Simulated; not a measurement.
# What PBE and r²SCAN cost for LiTiPd2

The system is a crystal of composition LiTiPd2. A relaxation of cell and atoms at the r²SCAN level (4 atoms, 14×14×14 k mesh) took 30 s, on 1 thread of an Intel Xeon 6975P-C (Granite Rapids). Every run below took under a minute.

Starting cell: 4 atoms, space group Fm-3m, edges of 4.333 Å, angles of 60°, 14.39 Å³ per atom. Relaxations of cell and atoms, computed with an electronic-structure code. Settings: a 14×14×14 k mesh; no spin polarisation.
- PBE (plane waves to 420 eV with PAW): 39 s on 1 thread of an Arm Neoverse V1; relaxed volume 14.73 Å³/atom, no gap
- r²SCAN (plane waves to 500 eV with PAW): 30 s on 1 thread of an Intel Xeon 6975P-C (Granite Rapids); relaxed volume 14.36 Å³/atom, no gap

No ratio is drawn from the two times, since the runs differ in hardware and settings.

The r²SCAN run was launched with `dft run input.yaml --threads 1 --pin off --max-ram 2560MiB --backend cpu --events-out ev --progress --plain --runs-dir out`.

Times are wall-clock times, each measured once on a host shared with other jobs, which makes it rough. The program was a development build of December 2026, and later builds may differ in speed. The results hold for the settings shown, and need not be converged.
